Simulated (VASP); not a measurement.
# How long does r²SCAN take for BeN2H6F2?

The system is a periodic cell of composition BeN2H6F2. A run at the r²SCAN level (44 atoms, 5×4×3 k mesh) took 74 min in VASP, with 1 MPI rank on an Intel Xeon Platinum 8488C (Sapphire Rapids).

Cell: 44 atoms, space group P2_1/c, edges of 5.013, 7.148 and 10.412 Å, angles of 90°, 92.8° and 90°, 8.47 Å³ per atom. Single points with forces, stress and field gradients, computed with VASP 6.6.1. Settings: plane waves to 520 eV with PAW (Be, F, H, N); a 5×4×3 k mesh; no spin polarisation.

| Method | Gap (eV) | Pressure (GPa) | Largest force (eV/Å) | Wall time | Hardware |
| --- | --- | --- | --- | --- | --- |
| PBE | 5.87 | 0.0 | 0.174 | 18 min | 1 MPI rank, AMD EPYC 9R45 (Zen 5) |
| r²SCAN | 6.46 | −2.6 | 0.327 | 74 min | 1 MPI rank, Intel Xeon Platinum 8488C (Sapphire Rapids) |

No cost ratio is given, since the runs differ in hardware. From PBE to r²SCAN the gap goes from 5.87 to 6.46 eV. The time of r²SCAN includes a first step with PBE, which took 27 min.

Each step of the r²SCAN run was launched with `mpirun -np 1 vasp_std > vasp.out`.

Each time is the wall time of a single run on a host shared with other jobs, which makes it rough. Gaps are read on the k mesh, which can miss the band edges. Results belong to these settings; their convergence is not shown here.
